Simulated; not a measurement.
What HF and r²SCAN cost for CH3AlFSi

CH3AlFSi (SMILES [F][Al]1[CH2][SiH+]1) has 7 atoms, and is taken here with a charge of +1 and with spin multiplicity 1. A run at the r²SCAN-D4/def2-SVP level (79 basis functions) took 0.99 s, on 1 thread of an Intel Xeon 6975P-C (Granite Rapids). Every run below took under ten seconds.

Neighbour distances include: Al–Si 2.45 Å, Al–F 1.63 Å, Si–C 1.99 Å, Al–C 2.01 Å. Single points, run with an electronic-structure code. Each run used 1 thread of an Intel Xeon 6975P-C (Granite Rapids).

Method     Basis                    Energy (hartree)  HOMO–LUMO gap (eV)  Wall time  Notes
r²SCAN-D4  def2-SVP (79 functions)  −670.98604        2.08                0.99 s     no search from other starts
HF         STO-3G (31 functions)    −661.59585        –                   0.12 s

No cost ratio is given, since the runs differ in settings.

The r²SCAN-D4/def2-SVP run was launched with:
    dft run input.yaml --threads 1 --pin off --max-ram 2610MiB --events-out events.jsonl --progress --plain --runs-dir runs

Each time is the wall time of a single run on a shared host, where other jobs can slow it. The program was a development build of December 2026, and later builds may differ in speed. Unless noted, its times include a search for a lower state from other starts. Results belong to these settings; their convergence is not shown here.
